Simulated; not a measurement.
# Timings for TaH2O: PBE, CCSDT(Q) and more

TaH2O has 4 atoms, and is taken here with a charge of +1 and with spin multiplicity 1. A run at the CCSDT(Q)/def2-TZVPP level (115 basis functions) finished in 83 s, on one NVIDIA H100 GPU and 2 threads of an AMD EPYC 7R13 (Zen 3). Every run below took under five minutes.

Neighbour distances: Ta–O 2.06 Å, O–H 0.97 Å. Single points, run with an electronic-structure code. Settings: core potential.

| Method | Basis | Energy (hartree) | Correlation energy (hartree) | Wall time | Hardware | Notes |
| --- | --- | --- | --- | --- | --- | --- |
| LDA | def2-SVP (56 functions) | −132.28332 | – | 34 s | 1 thread, Arm Neoverse V1 | unrestricted |
| PBE | def2-SVP (56 functions) | −132.91857 | – | 56 s | 1 thread, Arm Neoverse V1 | unrestricted |
| B97M-V | def2-SVP (56 functions) | −132.94273 | – | 2.9 min | 1 thread, Arm Neoverse V1 | unrestricted |
| r²SCAN | def2-SVP (56 functions) | −132.96726 | – | 1.9 min | 1 thread, Arm Neoverse V1 | unrestricted; also forces |
| HF | def2-SVP (56 functions) | −132.03877 | – | 8.5 s | 1 thread, Arm Neoverse V1 | unrestricted |
| B3LYP | def2-SVP (56 functions) | −133.00146 | – | 52 s | 1 thread, Arm Neoverse V1 | unrestricted |
| PBE0 | def2-SVP (56 functions) | −132.88390 | – | 33 s | 1 thread, Arm Neoverse V1 | unrestricted; also forces |
| ωB97M-V | def2-SVP (56 functions) | −132.86478 | – | 3.2 min | 1 thread, Arm Neoverse V1 | unrestricted; also forces |
| B2PLYP | def2-SVP (56 functions) | −132.72272 | – | 45 s | 1 thread, Arm Neoverse V1 | 5 frozen orbitals; unrestricted |
| RPA@PBE | def2-SVP (56 functions) | −132.43897 | −0.42418 | 57 s | 1 thread, Arm Neoverse V1 | 5 frozen orbitals; unrestricted |
| CCSD | def2-SVP (56 functions) | −132.28100 | −0.29794 | 33 s | 1 thread, Arm Neoverse V1 | 5 frozen orbitals |
| CCSDT(Q) | def2-SVP (56 functions) | −132.29902 | −0.31595 | 71 s | 1 thread, Arm Neoverse V1 | 5 frozen orbitals |
| CCSDT(Q) | def2-TZVPP (115 functions) | −132.47841 | −0.39326 | 83 s | 1 × NVIDIA H100 + 2 threads, AMD EPYC 7R13 (Zen 3) | 5 frozen orbitals |

No ratio to PBE/def2-SVP is drawn for the higher levels, because of different hardware or settings or searches for a lower state. ⟨S²⟩ of the unrestricted determinant reaches 1.76, against 0.00 for a pure spin state.

The CCSDT(Q)/def2-TZVPP run was launched with `dft run in.yaml --threads 2 --pin off --events-out ev --progress --plain --max-ram 24576MiB --backend cuda --devices 0, --max-vram 18GiB`.

Times are wall-clock times, each measured once on a host shared with other jobs, which makes it rough. Other jobs may have used the GPU too. The times of the program are those of a development build of December 2026. Unless noted, its times include a search for a lower state from other starts. Results belong to these settings; their convergence is not shown here.
